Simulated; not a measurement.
# What r²SCAN and HSE06 cost for In3Al13N16

The system is a periodic cell of composition In3Al13N16. A run at the HSE06 level (96 atoms, 1×1×1 k mesh) needed 10 min, on 7 threads of an Arm Neoverse V2.

Cell: 96 atoms, space group P1, edges of 9.565, 11.028 and 10.277 Å, angles of 90°, 11.29 Å³ per atom. Single points with forces, populations and analysis of states, run with an electronic-structure code. Settings: a 1×1×1 k mesh; no spin polarisation. Hardware for each run: 7 threads of an Arm Neoverse V2.

| Method | Basis | Gap (eV) | Largest force (eV/Å) | Wall time |
| --- | --- | --- | --- | --- |
| r²SCAN | PAW, 500 eV | 3.20 | 0.191 | 64 s |
| HSE06 | PAW, 420 eV | 4.01 | 0.172 | 10 min |

No cost ratio is given, since the runs differ in settings.

The HSE06 run was launched with `dft run in.yaml --threads 7 --pin off --max-ram 26600MiB --runs-dir r --events-out ev --progress --plain`.

Each time is the wall time of a single run on a shared host, where other jobs can slow it. The program was a development build of December 2026, and later builds may differ in speed. Gaps are read on the k mesh, which can miss the band edges. Results belong to these settings; their convergence is not shown here.
